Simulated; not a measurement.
# Ag2F2 at 3 levels of theory: results, times and hardware

Ag2F2 has 4 atoms, and is taken here with a charge of +1 and with spin multiplicity 2. A run at the PBE0-D4/def2-TZVP level (142 basis functions) took 3.1 s, on 4 threads of an Arm Neoverse V1, building on an earlier run.

Neighbour distances: Ag–Ag 2.90 Å, Ag–F 2.20 Å. Single points, computed with an electronic-structure code. Settings: def2-TZVP (142 functions); unrestricted; no search from other starts; core potential; started from an earlier run. Each one ran with 4 threads of an Arm Neoverse V1.
- PBE-D4: 2.3 s; energy −493.28669 hartree
- r²SCAN-D4: 5.0 s; energy −493.46447 hartree
- PBE0-D4: 3.1 s; energy −493.23050 hartree

No ratio to PBE-D4 is drawn for r²SCAN-D4 or PBE0-D4, because of a start from an earlier run.

The PBE0-D4 run was launched with `dft run in.yaml --threads 4 --pin off --events-out ev --progress --plain --max-ram 3916MiB`.

Each time is the wall time of a single run on a host shared with other jobs, which makes it rough. The times of the program are those of a development build of December 2026. Results belong to these settings; their convergence is not shown here.
